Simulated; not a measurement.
# Si18PN23 at 2 levels of theory: results, times and hardware

The system is a supercell of composition Si18PN23 with a charge of −1 per cell. A relaxation of the atoms at the HSE06 level (42 atoms, 1×1×1 shifted k mesh) took 12 s, on one NVIDIA GB200 GPU and 8 threads of an Arm Neoverse V2. Every run below took under a minute.

Starting cell: 42 atoms, edges of 7.625, 7.625 and 8.731 Å, angles of 90°, 90° and 120°, 10.47 Å³ per atom. Relaxation of the atoms, run with an electronic-structure code. Further output: populations and analysis of states. Settings: plane waves to 420 eV with PAW; a 1×1×1 shifted k mesh; spin-polarised; symmetry off. HSE06 took 12 s on one NVIDIA GB200 GPU and 8 threads of an Arm Neoverse V2. Result: gap 1.60 eV, net moment 1.00 μB.

At one k point in this cell, the results of HSE06 may be off.

Starting cell: 42 atoms, edges of 7.625, 7.625 and 8.731 Å, angles of 90°, 90° and 120°, 10.47 Å³ per atom. Its atoms' positions may differ from those above. Relaxation of the atoms, computed with an electronic-structure code. Further output: populations. Settings: plane waves to 420 eV with PAW; a 1×1×1 shifted k mesh; spin-polarised; symmetry off. PBEsol took 7.6 s on one NVIDIA GB200 GPU and 8 threads of an Arm Neoverse V2. Result: gap 0.59 eV, net moment 1.00 μB.

The HSE06 run was launched with `dft run in.yaml --threads 8 --pin off --max-ram 118750MiB --runs-dir r --events-out ev --progress --plain --backend cuda --devices 0, --max-vram 170GiB`.

Each time is the wall time of a single run on a shared host, where other jobs can slow it. Other jobs may have used the GPU too. The times of the program are those of a development build of December 2026. With spin, its times can include a search for a lower state. Gaps lie between the cell's highest filled and lowest empty level on the k mesh. The 1×1×1 mesh is coarse, and a denser one would cost more. Results belong to these settings; their convergence is not shown here.
